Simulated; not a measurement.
# Timings for CH5CaGa: PBE0 and CCSD(T)

CH5CaGa has 8 atoms, and is taken here as neutral and with spin multiplicity 1. A run at the CCSD(T)/def2-TZVP level (145 basis functions) took 41 s, on 2 threads of an Arm Neoverse V1.

Neighbour distances: Ca–Ga 3.23 Å, Ga–C 1.98 Å, Ga–H 1.59 Å, C–H 1.10 Å. Single points, run with an electronic-structure code. Each run used 2 threads of an Arm Neoverse V1.
- PBE0 (def2-TZVPD, 172 functions; also forces): 6.6 s; energy −2643.03857 hartree, HOMO–LUMO gap 2.69 eV, dipole 3.10 D
- CCSD(T) (def2-TZVP, 145 functions; 15 frozen orbitals): 41 s; energy −2641.44460 hartree, correlation energy −0.68794 hartree

No cost ratio is given, since the runs differ in settings.

The CCSD(T)/def2-TZVP run was launched with `dft run input.yaml --threads 2 --pin off --max-ram 4350MiB --events-out events.jsonl --progress --plain --runs-dir runs`.

Times are wall-clock times, each measured once on a shared host, where other jobs can slow it. The program was a development build of December 2026, and later builds may differ in speed. Unless noted, its times include a search for a lower state from other starts. Results belong to these settings; their convergence is not shown here.
